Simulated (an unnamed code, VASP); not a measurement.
# K8Mg9F24: PBEsol and HSE06

The system is a supercell of composition K8Mg9F24 with a charge of +2 per cell. A run at the HSE06 level (41 atoms, 1×1×1 shifted k mesh) finished in 31 s in the unnamed code, on 8 threads of an Intel Xeon 6975P-C (Granite Rapids).

Cell: 41 atoms, edges of 7.983 Å, angles of 90°, 12.41 Å³ per atom. Single point with forces, populations and analysis of states, run with the unnamed code. Settings: plane waves to 420 eV with PAW; a 1×1×1 shifted k mesh; no spin polarisation; symmetry off. HSE06 took 31 s on 8 threads of an Intel Xeon 6975P-C (Granite Rapids). Result: gap 9.64 eV, largest force 0.153 eV/Å.

The cell is the same as above. Single point with forces and stress, computed with VASP 6.6.1. Settings: plane waves to 520 eV with PAW (F, K_sv, Mg); a 1×1×1 shifted k mesh; no spin polarisation; symmetry off. PBEsol result: largest force 0.063 eV/Å.

The HSE06 run was launched with `dft run in.yaml --threads 8 --pin off --max-ram 13300MiB --runs-dir r --events-out ev --progress --plain`.

Times are wall-clock times, each measured once on a shared host, where other jobs can slow it. The times of the unnamed code are those of a development build of December 2026. Gaps lie between the cell's highest filled and lowest empty level on the k mesh. The 1×1×1 mesh is coarse, and a denser one would cost more. The results hold for the settings shown, and need not be converged.
